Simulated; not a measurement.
# CH7BSeSi at 2 levels of theory: results, times and hardware

CH7BSeSi (SMILES BC[SiH2][SeH]) has 11 atoms, and is taken here as neutral and with spin multiplicity 1. A run at the r²SCAN-D4/def2-SVP level (113 basis functions) needed 2.5 s, on 2 threads of an Arm Neoverse V1. Every run below took under ten seconds.

Neighbour distances include: Si–Se 2.30 Å, Si–C 1.91 Å, B–C 1.55 Å, Se–H 1.44 Å. Single points, run with an electronic-structure code. Each run used 2 threads of an Arm Neoverse V1.

| Method | Basis | Energy (hartree) | Wall time | Notes |
| --- | --- | --- | --- | --- |
| r²SCAN-D4 | def2-SVP (113 functions) | −2757.70680 | 2.5 s | no search from other starts |
| HF | STO-3G (44 functions) | −2725.04432 | 0.24 s |  |

No ratio is drawn from the two times, since the runs differ in settings.

The r²SCAN-D4/def2-SVP run was launched with `dft run input.yaml --threads 2 --pin off --max-ram 4350MiB --events-out events.jsonl --progress --plain --runs-dir runs`.

Each time is the wall time of a single run on a host shared with other jobs, which makes it rough. The times of the program are those of a development build of December 2026. Unless noted, its times include a search for a lower state from other starts. The results hold for the settings shown, and need not be converged.
